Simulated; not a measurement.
# How long does PBE0 take for C2H4AuNS?

C2H4AuNS has 9 atoms, and is taken here with a charge of −1 and with spin multiplicity 2. A run at the PBE0-D4/def2-TZVPD level (236 basis functions) finished in 23 s, on 4 threads of an Intel Xeon Platinum 8581C (Emerald Rapids), building on an earlier run. Every run below took under a minute.

Neighbour distances include: Au–S 2.27 Å, Au–N 2.01 Å, C–N 1.17 Å, C–C 1.45 Å. Single points, computed with an electronic-structure code. Settings: def2-TZVPD (236 functions); unrestricted; no search from other starts; core potential; started from an earlier run. Each run used 4 threads of an Intel Xeon Platinum 8581C (Emerald Rapids).
- PBE-D4: 15 s; energy −667.11577 hartree
- r²SCAN-D4: 32 s; energy −667.35417 hartree
- PBE0-D4: 23 s; energy −667.09797 hartree

No ratio to PBE-D4 is drawn for r²SCAN-D4 or PBE0-D4, because of a start from an earlier run. The highest filled level lies above zero in at least one run, where the extra charge is then held only by the finite basis.

The PBE0-D4 run was launched with `dft run in.yaml --threads 4 --pin off --events-out ev --progress --plain --max-ram 3916MiB`.

Each time is the wall time of a single run on a host shared with other jobs, which makes it rough. The program was a development build of December 2026, and later builds may differ in speed. Results belong to these settings; their convergence is not shown here.
